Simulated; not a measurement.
# MgAlH2O: results and run times by method

MgAlH2O has 5 atoms, and is taken here as neutral and with spin multiplicity 2. A run at the CCSD(T)/def2-TZVPP level (133 basis functions) took 45 s, on 2 threads of an Intel Xeon Platinum 8488C (Sapphire Rapids). Every run below took under a minute.

Neighbour distances: Al–O 1.68 Å, Mg–O 1.80 Å, Al–H 1.62 Å, Mg–H 1.69 Å. Single points, computed with an electronic-structure code. Settings: def2-TZVPP (133 functions); unrestricted. Hardware for each run: 2 threads of an Intel Xeon Platinum 8488C (Sapphire Rapids).

| Method | Energy (hartree) | Correlation energy (hartree) | Wall time | Notes |
| --- | --- | --- | --- | --- |
| PBE-D4 | −518.66495 | – | 2.1 s |  |
| r²SCAN-D4 | −518.91905 | – | 5.5 s |  |
| B3LYP-D4 | −519.06232 | – | 2.8 s |  |
| PBE0-D4 | −518.70402 | – | 3.3 s |  |
| ωB97M-V | −518.95171 | – | 10 s |  |
| CCSD(T) | −518.18149 | −0.53686 | 45 s | 7 frozen orbitals |

No ratio to PBE-D4 is drawn for the higher levels, because of different settings or searches for a lower state.

The CCSD(T) run was launched with `dft run in.yaml --threads 2 --pin off --events-out ev --progress --plain --max-ram 4352MiB`.

Times are wall-clock times, each measured once on a shared host, where other jobs can slow it. The program was a development build of December 2026, and later builds may differ in speed. Unless noted, its times include a search for a lower state from other starts. The results hold for the settings shown, and need not be converged.
